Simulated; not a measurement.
# SrZnSi at 2 levels of theory: results, times and hardware

The system is a crystal of composition SrZnSi. A relaxation of cell and atoms at the r²SCAN level (6 atoms, 12×12×4 k mesh) took 98 s, on 1 thread of an Arm Neoverse V2. Every run below took under five minutes.

Starting cell: 6 atoms, space group P6_3/mmc, edges of 4.280, 4.280 and 9.012 Å, angles of 90°, 90° and 120°, 23.83 Å³ per atom. Relaxations of cell and atoms, computed with an electronic-structure code. Settings: a 12×12×4 k mesh; no spin polarisation. Hardware for each run: 1 thread of an Arm Neoverse V2.

| Method | Basis | Relaxed volume (Å³/atom) | Gap (eV) | Wall time |
| --- | --- | --- | --- | --- |
| PBE | PAW, 420 eV | 24.15 | none | 55 s |
| r²SCAN | PAW, 500 eV | 23.85 | none | 98 s |

No cost ratio is given, since the runs differ in settings.

The r²SCAN run was launched with `dft run input.yaml --threads 1 --pin off --max-ram 2560MiB --backend cpu --events-out ev --progress --plain --runs-dir out`.

Each time is the wall time of a single run on a shared host, where other jobs can slow it. The times of the program are those of a development build of December 2026. Results belong to these settings; their convergence is not shown here.
